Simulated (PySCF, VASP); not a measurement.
# AM05 and G₀W₀@PBE0 for CS2

The system is CS2 in a periodic box. A run at the G₀W₀@PBE0 level (3 atoms, 1×1×1 k mesh) needed 11 s in PySCF, on 2 threads of an Intel Xeon at 2.7 GHz, building on an earlier run.

Cell: 3 atoms, edges of 12.000, 10.000 and 11.000 Å, angles of 90°. Single points, computed with PySCF 2.14.0. Settings: Gaussian basis 6-31g* (all-electron); a 1×1×1 k mesh; no spin polarisation; integrals read from an earlier run. Hardware for each run: 2 threads of an Intel Xeon at 2.7 GHz.
- RPA@PBE (11 frozen bands; time includes a second solve with a finite-size correction): 14 s; correlation energy −5.290 eV/atom
- G₀W₀@PBE0 (11 frozen bands): 11 s; gap 10.01 eV

No cost ratio is given, because of a start from an earlier run. The 10.01 eV of G₀W₀@PBE0 is a quasiparticle gap; its starting point has 6.03 eV.

The cell is the same as above. Single point with forces, run with VASP 6.6.1. Settings: plane waves to 520 eV with PAW (C, S); a 1×1×1 k mesh; no spin polarisation. AM05 result: largest force 0.288 eV/Å.

The G₀W₀@PBE0 run was launched with `OMP_NUM_THREADS=2 python -u run.py > log`.

Times are wall-clock times, each measured once on a shared host, where other jobs can slow it. Gaps lie between the cell's highest filled and lowest empty level on the k mesh. The results hold for the settings shown, and need not be converged.
